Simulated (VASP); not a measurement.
# HfRu3: results and run times by method

The system is a crystal of composition HfRu3. A relaxation of cell and atoms at the r²SCAN level (4 atoms, 12×12×12 k mesh) finished in 18 min in VASP, with 1 MPI rank on an AMD EPYC (Zen 5).

Starting cell: 4 atoms, space group Pm-3m, edges of 3.956 Å, angles of 90°, 15.48 Å³ per atom. Relaxations of cell and atoms, run with VASP 6.6.1. Settings: a 12×12×12 k mesh; no spin polarisation.
- PBE (plane waves to 500 eV with PAW (Hf_pv, Ru_pv)): 6.0 min with 1 MPI rank on an AMD EPYC (Zen 3); relaxed volume 15.36 Å³/atom, no gap
- r²SCAN (plane waves to 600 eV with PAW (Hf_pv, Ru_pv)): 18 min with 1 MPI rank on an AMD EPYC (Zen 5); relaxed volume 15.09 Å³/atom, no gap

No ratio is drawn from the two times, since the runs differ in hardware and settings. The time of r²SCAN includes a first step with PBE, which took 77 s.

Each step of the r²SCAN run was launched with `mpirun -np 1 vasp_std > vasp.out`.

Times are wall-clock times, each measured once on a shared host, where other jobs can slow it. Results belong to these settings; their convergence is not shown here.
